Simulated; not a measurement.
# Timings for AgZnSiH3S: HF and r²SCAN

AgZnSiH3S has 7 atoms, and is taken here as neutral and with spin multiplicity 1. A run at the r²SCAN-D4/def2-SVP level (113 basis functions) finished in 3.3 s, on 2 threads of an Arm Neoverse V1.

Neighbour distances include: Ag–Zn 2.52 Å, Ag–S 2.47 Å, Ag–Si 2.60 Å, Si–S 2.02 Å. Single points, computed with an electronic-structure code. Hardware for each run: 2 threads of an Arm Neoverse V1.
- r²SCAN-D4 (def2-SVP, 113 functions; no search from other starts; core potential): 3.3 s; energy −2615.36666 hartree
- HF (STO-3G, 66 functions): 4.8 s; energy −7584.38921 hartree

No ratio is drawn from the two times, since the runs differ in settings.

The r²SCAN-D4/def2-SVP run was launched with `dft run input.yaml --threads 2 --pin off --max-ram 4350MiB --events-out events.jsonl --progress --plain --runs-dir runs`.

Times are wall-clock times, each measured once on a host shared with other jobs, which makes it rough. The program was a development build of December 2026, and later builds may differ in speed. Unless noted, its times include a search for a lower state from other starts. The results hold for the settings shown, and need not be converged.
